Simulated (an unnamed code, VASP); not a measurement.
The cost of calculations on Pt3ZnS4

The system is a crystal of composition Pt3ZnS4. A relaxation of cell and atoms at the r²SCAN+rVV10 level (8 atoms, 4×4×6 k mesh) took 58 min in VASP, with 1 MPI rank on an Intel Xeon.

Starting cell: 8 atoms, space group Cmmm, edges of 6.119, 6.119 and 3.547 Å, angles of 90°, 90° and 109.9°, 15.62 Å³ per atom. Relaxation of cell and atoms, run with VASP 6.6.1. Settings: plane waves to 550 eV with PAW (Pt, S, Zn); a 4×4×6 k mesh; no spin polarisation. r²SCAN+rVV10 took 58 min with 1 MPI rank on an Intel Xeon. Result: relaxed volume 15.84 Å³/atom, no gap.

The time of r²SCAN+rVV10 includes a first relaxation with PBE, which took 15 min.

Starting cell: 8 atoms, edges of 6.091, 6.136 and 3.557 Å, angles of 89.3°, 91.1° and 109.5°, 15.66 Å³ per atom. Relaxation of cell and atoms, run with the unnamed code. Settings: plane waves to 420 eV with PAW; a 4×4×6 k mesh; no spin polarisation; PBEsol. Result: relaxed volume 18.54 Å³/atom, gap 0.03 eV.

Each step of the r²SCAN+rVV10 run was launched with:
    mpirun -np 1 vasp_std > vasp.out

Each time is the wall time of a single run on a host shared with other jobs, which makes it rough. Gaps are read on the k mesh, which can miss the band edges. Results belong to these settings; their convergence is not shown here.
